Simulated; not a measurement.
C3H4BClN2 at 3 levels of theory: results, times and hardware

C3H4BClN2 (SMILES Bc1cc(Cl)n[nH]1) has 11 atoms, and is taken here as neutral and with spin multiplicity 1. A run at the CCSD(T)/def2-SVP level (122 basis functions) took 25 s, on 2 threads of an Intel Xeon Platinum 8259CL (Cascade Lake). Every run below took under a minute.

Neighbour distances include: C–Cl 1.72 Å, N–N 1.33 Å, C–N 1.35 to 1.38 Å, C–C 1.41 Å. Single points, computed with an electronic-structure code. Each run used 2 threads of an Intel Xeon Platinum 8259CL (Cascade Lake).

Method   Basis                       Energy (hartree)  Correlation energy (hartree)  Wall time  Notes
MP2      def2-TZVPP (284 functions)  −710.23778        −1.16707                      14 s       11 frozen orbitals
CCSD(T)  def2-SVP (122 functions)    −709.64591        −1.01498                      25 s       11 frozen orbitals

No ratio is drawn from the two times, since the runs differ in settings.

Another geometry was used too. Neighbour distances include: C–Cl 1.70 Å, N–N 1.32 Å, C–N 1.33 to 1.36 Å, C–C 1.40 Å. Single point, computed with an electronic-structure code. Settings: def2-SVP (122 functions); no search from other starts. r²SCAN-D4 took 2.3 s on 2 threads of an Intel Xeon Platinum 8259CL (Cascade Lake). Result: energy −710.74250 hartree, HOMO–LUMO gap 3.62 eV.

The CCSD(T)/def2-SVP run was launched with:
    dft run input.yaml --threads 2 --pin off --max-ram 5220MiB --events-out events.jsonl --progress --plain --runs-dir runs

Times are wall-clock times, each measured once on a shared host, where other jobs can slow it. The times of the program are those of a development build of December 2026. Unless noted, its times include a search for a lower state from other starts. Results belong to these settings; their convergence is not shown here.
